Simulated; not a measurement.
# What HF and r²SCAN cost for C3H7BeBr

C3H7BeBr has 12 atoms, and is taken here as neutral and with spin multiplicity 1. A run at the r²SCAN-D4/def2-SVP level (118 basis functions) needed 2.6 s, on 2 threads of an Arm Neoverse V2. Every run below took under ten seconds.

Neighbour distances include: C–Br 2.05 Å, Be–Br 2.22 Å, C–C 1.50 to 1.51 Å, Be–C 1.75 Å. Single points, computed with an electronic-structure code. Each run used 2 threads of an Arm Neoverse V2.

| Method | Basis | Energy (hartree) | Wall time | Notes |
| --- | --- | --- | --- | --- |
| r²SCAN-D4 | def2-SVP (118 functions) | −2706.90825 | 2.6 s | no search from other starts |
| HF | STO-3G (45 functions) | −2675.41690 | 0.20 s |  |

No ratio is drawn from the two times, since the runs differ in settings.

The r²SCAN-D4/def2-SVP run was launched with `dft run input.yaml --threads 2 --pin off --max-ram 4350MiB --events-out events.jsonl --progress --plain --runs-dir runs`.

Each time is the wall time of a single run on a shared host, where other jobs can slow it. The times of the program are those of a development build of December 2026. Unless noted, its times include a search for a lower state from other starts. The results hold for the settings shown, and need not be converged.
